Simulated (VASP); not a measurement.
# Na4ZnGaP3O12: results and run times by method

The system is a periodic cell of composition Na4ZnGaP3O12. A run at the r²SCAN level (42 atoms, 3×3×3 k mesh) finished in 9.6 min in VASP, on one NVIDIA H100 GPU and 1 MPI rank on an AMD EPYC 7R13 (Zen 3).

Cell: 42 atoms, space group R3c, edges of 8.861 Å, angles of 60.9°, 11.96 Å³ per atom. Single points with forces, stress and field gradients, run with VASP 6.6.1. Settings: plane waves to 520 eV with PAW (Ga_d, Na_pv, O, P, Zn); a 3×3×3 k mesh; no spin polarisation.

| Method | Gap (eV) | Pressure (GPa) | Largest force (eV/Å) | Wall time | Hardware |
| --- | --- | --- | --- | --- | --- |
| PBE | 3.41 | −0.3 | 0.133 | 30 min | 1 MPI rank, AMD EPYC (Zen 5) |
| r²SCAN | 4.10 | −6.3 | 0.574 | 9.6 min | 1 × NVIDIA H100 + 1 MPI rank, AMD EPYC 7R13 (Zen 3) |

No ratio is drawn from the two times, since the runs differ in hardware. The gap is 0.69 eV wider with r²SCAN than with PBE. The time of r²SCAN includes a first step with PBE, which took 2.9 min.

Each step of the r²SCAN run was launched with `mpirun -np 1 vasp_std > vasp.out`.

Times are wall-clock times, each measured once on a host shared with other jobs, which makes it rough. Other jobs may have used the GPU too. Gaps are read on the k mesh, which can miss the band edges. The results hold for the settings shown, and need not be converged.
